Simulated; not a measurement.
# C3H3KO at 3 levels of theory: results, times and hardware

C3H3KO has 8 atoms, and is taken here as neutral and with spin multiplicity 1. A run at the CCSD(T)/def2-SVP level (95 basis functions) needed 13 s, on 2 threads of an Intel Xeon at 2.5 GHz (Skylake/Cascade Lake). Every run below took under a minute.

Neighbour distances include: K–O 2.56 Å, K–C 2.71 to 3.38 Å, C–O 1.24 Å, C–C 1.37 to 1.46 Å. Single points, run with an electronic-structure code. Hardware for each run: 2 threads of an Intel Xeon at 2.5 GHz (Skylake/Cascade Lake).
- MP2 (def2-TZVPP, 199 functions; 9 frozen orbitals): 9.6 s; energy −790.26843 hartree, correlation energy −0.86639 hartree
- CCSD(T) (def2-SVP, 95 functions; 9 frozen orbitals): 13 s; energy −789.78019 hartree, correlation energy −0.67283 hartree

No cost ratio is given, since the runs differ in settings.

Another geometry was used too. Neighbour distances include: K–O 2.25 Å, K–C 2.62 to 3.18 Å, C–O 1.23 Å, C–C 1.35 to 1.43 Å. Single point, run with an electronic-structure code. Settings: def2-SVP (95 functions); no search from other starts. r²SCAN-D4 took 3.3 s on 2 threads of an Intel Xeon at 2.5 GHz (Skylake/Cascade Lake). Result: energy −790.85774 hartree, HOMO–LUMO gap 2.16 eV.

The CCSD(T)/def2-SVP run was launched with `dft run input.yaml --threads 2 --pin off --max-ram 4350MiB --events-out events.jsonl --progress --plain --runs-dir runs`.

Times are wall-clock times, each measured once on a shared host, where other jobs can slow it. The times of the program are those of a development build of December 2026. Unless noted, its times include a search for a lower state from other starts. The results hold for the settings shown, and need not be converged.
